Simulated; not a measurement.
# What HF and r²SCAN cost for CH3FGaS

CH3FGaS has 7 atoms, and is taken here with a charge of +1 and with spin multiplicity 1. A run at the r²SCAN-D4/def2-SVP level (93 basis functions) finished in 1.2 s, on 2 threads of an Intel Xeon 6975P-C (Granite Rapids). Every run below took under ten seconds.

Neighbour distances: C–S 1.81 Å, C–F 1.41 Å, S–H 1.34 Å, C–H 1.09 Å. No bond of normal length joins CH3FS and Ga, which come within 2.50 Å. Single points, computed with an electronic-structure code. Hardware for each run: 2 threads of an Intel Xeon 6975P-C (Granite Rapids).

| Method | Basis | Energy (hartree) | HOMO–LUMO gap (eV) | Wall time | Notes |
| --- | --- | --- | --- | --- | --- |
| r²SCAN-D4 | def2-SVP (93 functions) | −2461.97237 | 4.41 | 1.2 s | no search from other starts |
| HF | STO-3G (40 functions) | −2431.03004 | – | 0.95 s |  |

No ratio is drawn from the two times, since the runs differ in settings.

The r²SCAN-D4/def2-SVP run was launched with `dft run input.yaml --threads 2 --pin off --max-ram 4350MiB --events-out events.jsonl --progress --plain --runs-dir runs`.

Times are wall-clock times, each measured once on a host shared with other jobs, which makes it rough. The program was a development build of December 2026, and later builds may differ in speed. Unless noted, its times include a search for a lower state from other starts. The results hold for the settings shown, and need not be converged.
